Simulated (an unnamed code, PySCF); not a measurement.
# C5H10BP: results and run times by method

C5H10BP (SMILES [BH3-][P+]1(CC#C)CC1) has 17 atoms, and is taken here as neutral and with spin multiplicity 1.

Neighbour distances include: C–P 1.82 to 1.87 Å, B–P 1.95 Å, C–C 1.20 to 1.53 Å, C–H 1.05 to 1.10 Å. Single points, run with the unnamed code. Hardware for each run: 4 threads of an Arm Neoverse V1.

| Method | Basis | Energy (hartree) | Wall time | Notes |
| --- | --- | --- | --- | --- |
| r²SCAN-D4 | def2-SVP (152 functions) | −562.20644 | 2.0 s | no search from other starts |
| HF | STO-3G (49 functions) | −554.01682 | 0.22 s |  |

No cost ratio is given, since the runs differ in settings.

Another geometry was used too. Neighbour distances include: C–P 1.82 to 1.86 Å, B–P 1.95 Å, C–C 1.20 to 1.52 Å, C–H 1.05 to 1.09 Å. NMR calculation with field gradients, computed with PySCF 2.14.0 (with in-house routines). Settings: pcSseg-1 (176 functions); density fitting; PBE0. Result: mean C shielding 145.6 ppm, mean H shielding 30.27 ppm, HOMO–LUMO gap 7.84 eV.

The r²SCAN-D4/def2-SVP run was launched with `dft run input.yaml --threads 4 --pin off --max-ram 7830MiB --events-out events.jsonl --progress --plain --runs-dir runs`.

Each time is the wall time of a single run on a shared host, where other jobs can slow it. The times of the unnamed code are those of a development build of December 2026. Unless noted, its times include a search for a lower state from other starts. The results hold for the settings shown, and need not be converged.
